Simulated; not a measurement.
# The cost of calculations on BGeNH6

BGeNH6 (SMILES N[BH][GeH3]) has 9 atoms, and is taken here as neutral and with spin multiplicity 1. A run at the CCSD(T)/def2-TZVPP level (194 basis functions) took 22 s, on 2 threads of an AMD EPYC 9R45 (Zen 5).

Neighbour distances include: B–Ge 2.06 Å, B–N 1.38 Å, Ge–H 1.54 to 1.55 Å, N–H 1.01 Å. Single points, run with an electronic-structure code. Each one ran with 2 threads of an AMD EPYC 9R45 (Zen 5).

| Method | Basis | Energy (hartree) | Correlation energy (hartree) | HOMO–LUMO gap (eV) | Dipole (D) | Wall time | Notes |
| --- | --- | --- | --- | --- | --- | --- | --- |
| BLYP-D4 | def2-TZVPP (194 functions) | −2160.29673 | – | 5.28 | – | 0.90 s |  |
| revPBE-D4 | def2-TZVPP (194 functions) | −2160.10123 | – | 5.29 | – | 0.85 s |  |
| B97M-V | def2-TZVPP (194 functions) | −2159.88819 | – | 5.81 | – | 3.0 s |  |
| r²SCAN-D4 | def2-TZVPP (194 functions) | −2160.21272 | – | 5.78 | 2.63 | 1.7 s | also forces |
| HSE06-D4 | def2-TZVPP (194 functions) | −2159.90438 | – | 6.59 | – | 1.2 s |  |
| PBE0-D4 | def2-TZVPP (194 functions) | −2159.90967 | – | 7.37 | – | 1.1 s |  |
| ωB97X-V | def2-TZVPP (194 functions) | −2160.05915 | – | 11.86 | – | 3.0 s |  |
| PBE-QIDH | def2-TZVPP (194 functions) | −2159.56673 | – | – | – | 2.0 s | 11 frozen orbitals |
| MP2 | def2-QZVPP (383 functions) | −2158.97282 | −0.87221 | – | – | 7.5 s | 11 frozen orbitals |
| RPA@PBE | def2-TZVPP (194 functions) | −2158.98951 | −0.98258 | – | – | 1.8 s | 11 frozen orbitals |
| CCSD(T) | def2-TZVPP (194 functions) | −2158.69584 | −0.64133 | – | – | 22 s | 11 frozen orbitals |

On like hardware and at like settings, PBE-QIDH/def2-TZVPP took about 0.69 times as long as B97M-V/def2-TZVPP, RPA@PBE/def2-TZVPP about 0.61 times and CCSD(T)/def2-TZVPP about 7.5 times. A ratio under one can come from fewer iterations or a quieter host. No ratio to B97M-V/def2-TZVPP is drawn for MP2/def2-QZVPP, since the runs differ in settings.

The CCSD(T)/def2-TZVPP run was launched with `dft run in.yaml --threads 2 --pin off --events-out ev --progress --plain --max-ram 4352MiB`.

Times are wall-clock times, each measured once on a shared host, where other jobs can slow it. The program was a development build of December 2026, and later builds may differ in speed. Unless noted, its times include a search for a lower state from other starts. Results belong to these settings; their convergence is not shown here.
